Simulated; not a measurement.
CH2ISi: results and run times by method

CH2ISi has 5 atoms, and is taken here with a charge of +1 and with spin multiplicity 1. A run at the CCSD(T)/def2-TZVPP level (151 basis functions) took 30 s, on 2 threads of an Arm Neoverse V1. Every run below took under a minute.

Neighbour distances include: Si–I 2.85 Å, C–I 2.09 Å, Si–C 1.73 Å, I–H 1.65 Å. Single points, computed with an electronic-structure code. Settings: def2-TZVPP (151 functions); core potential. Each one ran with 2 threads of an Arm Neoverse V1.

Method     Energy (hartree)  Correlation energy (hartree)  HOMO–LUMO gap (eV)  Wall time  Notes
PBE-D4     −625.92574        –                             –                   1.6 s
r²SCAN-D4  −626.18863        –                             –                   3.2 s
B3LYP-D4   −626.24955        –                             –                   2.3 s
PBE0-D4    −625.97204        –                             4.94                2.2 s
ωB97M-V    −626.07392        –                             –                   7.5 s
CCSD(T)    −625.02517        −0.77364                      –                   30 s       10 frozen orbitals

At the same numerical settings on the same kind of machine, r²SCAN-D4 took about 1.9 times as long as PBE-D4, ωB97M-V about 4.6 times and CCSD(T) about 18 times.

The CCSD(T) run was launched with:
    dft run in.yaml --threads 2 --pin off --events-out ev --progress --plain --max-ram 4352MiB

Times are wall-clock times, each measured once on a shared host, where other jobs can slow it. The program was a development build of December 2026, and later builds may differ in speed. Unless noted, its times include a search for a lower state from other starts. The results hold for the settings shown, and need not be converged.
